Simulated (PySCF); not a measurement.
# Timings for C6H11AsO: ωB97X-D and PBE0

C6H11AsO (SMILES O=CC1CC[AsH]CC1) has 19 atoms, and is taken here as neutral and with spin multiplicity 1. An NMR calculation at the PBE0/pcSseg-1 level (215 basis functions) took 89 s in PySCF, on 1 thread of an AMD EPYC. Every run below took under five minutes.

Neighbour distances include: C–As 1.98 Å, C–O 1.20 Å, C–C 1.51 to 1.53 Å, As–H 1.53 Å. NMR calculations, run with PySCF 2.14.0 (with in-house routines). Settings: pcSseg-1 (215 functions); density fitting. Each run used 1 thread of an AMD EPYC.

| Method | Mean C shielding (ppm) | Mean H shielding (ppm) | HOMO–LUMO gap (eV) | Wall time | Notes |
| --- | --- | --- | --- | --- | --- |
| PBE0 | 124.4 | 28.59 | 6.24 | 89 s | continuum solvent, water |
| ωB97X-D | 126.1 | 28.90 | 9.96 | 2.2 min |  |

No ratio is drawn from the two times, since the runs differ in settings.

Each time is the wall time of a single run on a shared host, where other jobs can slow it. Results belong to these settings; their convergence is not shown here.
